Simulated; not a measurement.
Ag2O: results and run times by method

Ag2O has 3 atoms, and is taken here with a charge of +1 and with spin multiplicity 2. A run at the PBE0-D4/def2-TZVP level (111 basis functions) needed 8.5 s, on 4 threads of an Arm Neoverse V1. Every run below took under ten seconds.

Neighbour distances: Ag–Ag 3.02 Å, Ag–O 2.00 Å. Single points, computed with an electronic-structure code. Settings: def2-TZVP (111 functions); unrestricted; core potential. Each run used 4 threads of an Arm Neoverse V1.

Method     Energy (hartree)  Wall time  Notes
PBE-D4     −368.85465        1.6 s      no search from other starts; started from an earlier run
r²SCAN-D4  −368.96813        3.4 s      no search from other starts; started from an earlier run
PBE0-D4    −368.81455        8.5 s

No ratio to PBE-D4 is drawn for r²SCAN-D4 or PBE0-D4, because of different settings or a start from an earlier run.

The PBE0-D4 run was launched with:
    dft run in.yaml --threads 4 --pin off --events-out ev --progress --plain --max-ram 3916MiB

Each time is the wall time of a single run on a shared host, where other jobs can slow it. The program was a development build of December 2026, and later builds may differ in speed. Unless noted, its times include a search for a lower state from other starts. The results hold for the settings shown, and need not be converged.
